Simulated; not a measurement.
# The cost of calculations on TaOs2Ga

The system is a crystal of composition TaOs2Ga. A relaxation of cell and atoms at the r²SCAN level (4 atoms, 14×14×14 k mesh) finished in 2.6 min, on 1 thread of an Arm Neoverse V2. Every run below took under five minutes.

Starting cell: 4 atoms, space group Fm-3m, edges of 4.415 Å, angles of 60°, 15.21 Å³ per atom. Relaxations of cell and atoms, computed with an electronic-structure code. Settings: a 14×14×14 k mesh; no spin polarisation.

| Method | Basis | Relaxed volume (Å³/atom) | Gap (eV) | Wall time | Hardware |
| --- | --- | --- | --- | --- | --- |
| PBE | PAW, 420 eV | 15.20 | none | 53 s | 1 thread, Arm Neoverse V1 |
| r²SCAN | PAW, 500 eV | 14.89 | none | 2.6 min | 1 thread, Arm Neoverse V2 |

No ratio is drawn from the two times, since the runs differ in hardware and settings.

The r²SCAN run was launched with `dft run input.yaml --threads 1 --pin off --max-ram 2560MiB --backend cpu --events-out ev --progress --plain --runs-dir out`.

Each time is the wall time of a single run on a host shared with other jobs, which makes it rough. The times of the program are those of a development build of December 2026. The results hold for the settings shown, and need not be converged.
